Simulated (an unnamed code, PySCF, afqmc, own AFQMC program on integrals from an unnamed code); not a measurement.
BH4: results and run times by method

BH4 has 5 atoms, and is taken here as neutral and with spin multiplicity 2.

Neighbour distances: B–H 1.22 Å. The geometry need not be a minimum. Single points, computed with the unnamed code.

Method          Basis                       Energy (hartree)  Correlation energy (hartree)  Wall time  Hardware                                             Notes
PBE             cc-pVDZ (34 functions)      −27.07542         –                             0.60 s     1 thread, Intel Xeon Platinum 8259CL (Cascade Lake)  unrestricted
B97M-V          cc-pVDZ (34 functions)      −27.13518         –                             2.8 s      1 thread, Intel Xeon Platinum 8259CL (Cascade Lake)  unrestricted
r²SCAN          cc-pVDZ (34 functions)      −27.10917         –                             1.5 s      1 thread, Intel Xeon Platinum 8259CL (Cascade Lake)  unrestricted
HF              cc-pVDZ (34 functions)      −26.87014         –                             0.21 s     1 thread, Intel Xeon Platinum 8259CL (Cascade Lake)  unrestricted
B3LYP           cc-pVDZ (34 functions)      −27.13779         –                             0.87 s     1 thread, Intel Xeon Platinum 8259CL (Cascade Lake)  unrestricted
PBE0            cc-pVDZ (34 functions)      −27.08458         –                             0.63 s     1 thread, Intel Xeon Platinum 8259CL (Cascade Lake)  unrestricted
ωB97M-V         cc-pVDZ (34 functions)      −27.08377         –                             2.2 s      1 thread, Intel Xeon Platinum 8259CL (Cascade Lake)  unrestricted
B2PLYP          cc-pVDZ (34 functions)      −27.07770         –                             0.78 s     1 thread, Intel Xeon Platinum 8259CL (Cascade Lake)  1 frozen orbital; unrestricted
MP2             6-31G (17 functions)        −26.92229         −0.07331                      0.21 s     1 thread, Intel Xeon Platinum 8259CL (Cascade Lake)  1 frozen orbital; restricted open-shell
RPA@PBE         cc-pVDZ (34 functions)      −27.11136         −0.24845                      0.72 s     1 thread, Intel Xeon Platinum 8259CL (Cascade Lake)  1 frozen orbital; unrestricted
SC-NEVPT2(3,3)  cc-pVDZ (34 functions)      −26.98706         –                             0.49 s     1 thread, AMD EPYC 7R13 (Zen 3)                      frozen core; restricted open-shell
CCSD(T)         cc-pVDZ (34 functions)      −27.01718         −0.14704                      0.96 s     1 thread, Intel Xeon Platinum 8259CL (Cascade Lake)  1 frozen orbital; unrestricted
CCSD(T)         def2-QZVPP (177 functions)  −27.06090         −0.17775                      9.5 s      4 threads, Arm Neoverse V1                           1 frozen orbital; unrestricted
CCSDT           6-31G (17 functions)        −26.94735         −0.09501                      7.0 s      1 thread, Intel Xeon at 2.5 GHz                      1 frozen orbital; unrestricted; also forces
CCSDT(Q)        cc-pVDZ (34 functions)      −27.01800         −0.14786                      7.0 s      1 thread, Intel Xeon Platinum 8259CL (Cascade Lake)  1 frozen orbital; unrestricted
CCSDTQ          cc-pVDZ (34 functions)      −27.01802         −0.14788                      9.5 s      1 × NVIDIA H100 + 2 threads, AMD EPYC 7R13 (Zen 3)   1 frozen orbital; unrestricted
full CI         cc-pVDZ (34 functions)      −27.01802         –                             9.0 s      1 × NVIDIA H100 + 2 threads, AMD EPYC 7R13 (Zen 3)   1 frozen orbital; restricted open-shell

No ratio to PBE/cc-pVDZ is drawn for the higher levels, because of different hardware or settings or searches for a lower state. CCSDTQ/cc-pVDZ lies 0.84 millihartree below CCSD(T)/cc-pVDZ.

The geometry is the same as above. Single points, run with afqmc (an in-house AFQMC program). Settings: unrestricted; 7 correlated electrons; integrals made beforehand.

Method    Basis                   Energy (hartree)  Hardware                                            Notes
AFQMC/HF  6-31G (17 functions)    −26.94595         1 thread, Intel Xeon 6975P-C (Granite Rapids)       phaseless, with the HF trial state; statistical error 0.69 millihartree
AFQMC/HF  cc-pVTZ (86 functions)  −27.05176         1 × NVIDIA H100 + 2 threads, AMD EPYC 7R13 (Zen 3)  phaseless, with the HF trial state; statistical error 0.77 millihartree

Another geometry was used too. Neighbour distances: B–H 1.23 Å. Single points, run with PySCF 2.14.0. Settings: STO-3G (9 functions); unrestricted. Each one ran with 1 thread of an Arm Neoverse V1.

Method   Energy (hartree)  Correlation energy (hartree)  Notes
PBE      −26.70700         –
r²SCAN   −26.73638         –
B3LYP    −26.76878         –
B2PLYP   −26.67925         –                             1 frozen orbital
MP2      −26.52965         −0.04668                      1 frozen orbital
CISD     −26.55447         −0.07150                      1 frozen orbital
CCSD(T)  −26.55735         −0.07438                      1 frozen orbital

MP2 gives 63 % of the correlation energy of CCSD(T).

The AFQMC/HF/cc-pVTZ run was launched with:
    afqmc ham --method phaseless --trial hf --walkers 800 --populations 10 --least-time 40 --time-step 0.005 --steps-per-block 20 --equilibration-blocks 112 --max-blocks 4000 --target-error 0.0008 --factor-cut 1e-05 --start spin_pure --seed 2847 --taylor-order 6

Each time is the wall time of a single run on a host shared with other jobs, which makes it rough. Other jobs may have used the GPU too. The times of the unnamed code are those of a development build of December 2026. Unless noted, its times include a search for a lower state from other starts. The results hold for the settings shown, and need not be converged.
